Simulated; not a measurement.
Li3H3 at 6 levels of theory: results, times and hardware

Li3H3 has 6 atoms, and is taken here with a charge of +1 and with spin multiplicity 2. A run at the CCSD(T)/def2-TZVPP level (99 basis functions) finished in 4.9 s, on 4 threads of an Arm Neoverse V1, building on an earlier run. Every run below took under ten seconds.

Neighbour distances: Li–Li 2.98 Å, Li–H 1.65 to 1.72 Å. No bond of normal length joins LiH2 and Li2H, which come within 2.14 Å. Single points, computed with an electronic-structure code. Settings: unrestricted; no search from other starts; started from an earlier run. Each run used 4 threads of an Arm Neoverse V1.

Method     Basis                      Energy (hartree)  Correlation energy (hartree)  Wall time  Notes
BLYP-D4    def2-TZVP (60 functions)   −24.09972         –                             0.60 s
PBE-D4     def2-TZVP (60 functions)   −24.02709         –                             0.60 s     also forces
r²SCAN-D4  def2-TZVP (60 functions)   −24.09087         –                             1.1 s
BHLYP-D4   def2-TZVP (60 functions)   −24.10094         –                             0.90 s
PBE0-D4    def2-TZVP (60 functions)   −24.04293         –                             0.55 s
CCSD(T)    def2-TZVPP (99 functions)  −24.05292         −0.19443                      4.9 s      no frozen orbitals

No ratio to PBE-D4/def2-TZVP is drawn for the higher levels, since the runs differ in settings.

The CCSD(T)/def2-TZVPP run was launched with:
    dft run in.yaml --threads 4 --pin off --events-out ev --progress --plain --max-ram 3916MiB

Times are wall-clock times, each measured once on a shared host, where other jobs can slow it. The times of the program are those of a development build of December 2026. Results belong to these settings; their convergence is not shown here.
